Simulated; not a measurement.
# What PBEsol and r²SCAN cost for CaSnTe3

The system is a crystal of composition CaSnTe3. A relaxation of cell and atoms at the r²SCAN+rVV10 level (10 atoms, 4×4×4 k mesh) finished in 97 s, on 4 threads of an Arm Neoverse V1. Every run below took under five minutes.

Starting cell: 10 atoms, space group I4/mcm, edges of 8.013 Å, angles of 123.3°, 123.3° and 84.4°, 34.40 Å³ per atom. Relaxation of cell and atoms, computed with an electronic-structure code. Settings: plane waves to 500 eV with PAW; a 4×4×4 k mesh; no spin polarisation. r²SCAN+rVV10 took 97 s on 4 threads of an Arm Neoverse V1. Result: relaxed volume 35.00 Å³/atom, no gap.

Starting cell: 10 atoms, space group I4/mcm, edges of 8.042 Å, angles of 120.2°, 120.2° and 89.7°, 36.69 Å³ per atom. Relaxation of cell and atoms, computed with an electronic-structure code. Settings: plane waves to 420 eV with PAW; a 4×4×4 k mesh; no spin polarisation. PBEsol took 82 s on 4 threads of an Arm Neoverse V1. Result: relaxed volume 34.40 Å³/atom, no gap.

The r²SCAN+rVV10 run was launched with `dft run input.yaml --threads 4 --pin off --max-ram 4608MiB --backend cpu --events-out ev --progress --plain --runs-dir out`.

Times are wall-clock times, each measured once on a shared host, where other jobs can slow it. The program was a development build of December 2026, and later builds may differ in speed. The results hold for the settings shown, and need not be converged.
